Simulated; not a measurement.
# How long does CCSD(T) take for CH9GeNOSi?

CH9GeNOSi (SMILES CO[SiH2][GeH2][NH2]) has 14 atoms, and is taken here as neutral and with spin multiplicity 1. A run at the CCSD(T)/def2-SVP level (137 basis functions) needed 32 s, on 2 threads of an Intel Xeon Platinum 8259CL (Cascade Lake).

Neighbour distances include: Ge–Si 2.39 Å, Ge–N 1.85 Å, Si–O 1.68 Å, C–O 1.41 Å. Single points, computed with an electronic-structure code. Hardware for each run: 2 threads of an Intel Xeon Platinum 8259CL (Cascade Lake).
- MP2 (def2-TZVPP, 309 functions; 17 frozen orbitals): 19 s; energy −2537.85834 hartree, correlation energy −1.01655 hartree
- CCSD(T) (def2-SVP, 137 functions; 17 frozen orbitals): 32 s; energy −2537.17280 hartree, correlation energy −0.91069 hartree

No cost ratio is given, since the runs differ in settings.

Another geometry was used too. Neighbour distances include: Ge–Si 2.34 Å, Ge–N 1.82 Å, Si–O 1.62 Å, C–O 1.39 Å. Single point, run with an electronic-structure code. Settings: def2-SVP (137 functions); no search from other starts. r²SCAN-D4 took 4.8 s on 2 threads of an Intel Xeon Platinum 8259CL (Cascade Lake). Result: energy −2539.39949 hartree, HOMO–LUMO gap 5.00 eV.

The CCSD(T)/def2-SVP run was launched with `dft run input.yaml --threads 2 --pin off --max-ram 5220MiB --events-out events.jsonl --progress --plain --runs-dir runs`.

Times are wall-clock times, each measured once on a host shared with other jobs, which makes it rough. The times of the program are those of a development build of December 2026. Unless noted, its times include a search for a lower state from other starts. The results hold for the settings shown, and need not be converged.
